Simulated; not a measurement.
# How long does CCSD(T) take for GaSiNF?

GaSiNF (SMILES F[Si-]=[N][Ga]) has 4 atoms, and is taken here with a charge of −1 and with spin multiplicity 1. A run at the CCSD(T)/def2-SVPD level (105 basis functions) finished in 14 s, on 1 thread of an Arm Neoverse V2. Every run below took under a minute.

Neighbour distances: Ga–N 1.79 Å, Si–F 1.72 Å, Si–N 1.65 Å. Single points, run with an electronic-structure code. Hardware for each run: 1 thread of an Arm Neoverse V2.

| Method | Basis | Energy (hartree) | Correlation energy (hartree) | HOMO–LUMO gap (eV) | Wall time | Notes |
| --- | --- | --- | --- | --- | --- | --- |
| PBE0 | def2-TZVPD (174 functions) | −2368.60541 | – | 4.16 | 6.6 s | also forces |
| MP2 | def2-TZVPPD (179 functions) | −2367.02558 | −0.78488 | – | 5.7 s | 16 frozen orbitals |
| CCSD(T) | def2-SVPD (105 functions) | −2366.40668 | −0.70149 | – | 14 s | 16 frozen orbitals |

No ratio to PBE0/def2-TZVPD is drawn for MP2/def2-TZVPPD or CCSD(T)/def2-SVPD, since the runs differ in settings.

Another geometry was used too. Neighbour distances: Ga–N 1.76 Å, Si–F 1.84 Å, Si–N 1.65 Å. Single point, run with an electronic-structure code. Settings: def2-SVPD (105 functions); no search from other starts. r²SCAN-D4 took 2.6 s on 1 thread of an Arm Neoverse V2. Result: energy −2368.50437 hartree.

The CCSD(T)/def2-SVPD run was launched with `dft run input.yaml --threads 1 --pin off --max-ram 2610MiB --events-out events.jsonl --progress --plain --runs-dir runs`.

Times are wall-clock times, each measured once on a shared host, where other jobs can slow it. The times of the program are those of a development build of December 2026. Unless noted, its times include a search for a lower state from other starts. Results belong to these settings; their convergence is not shown here.
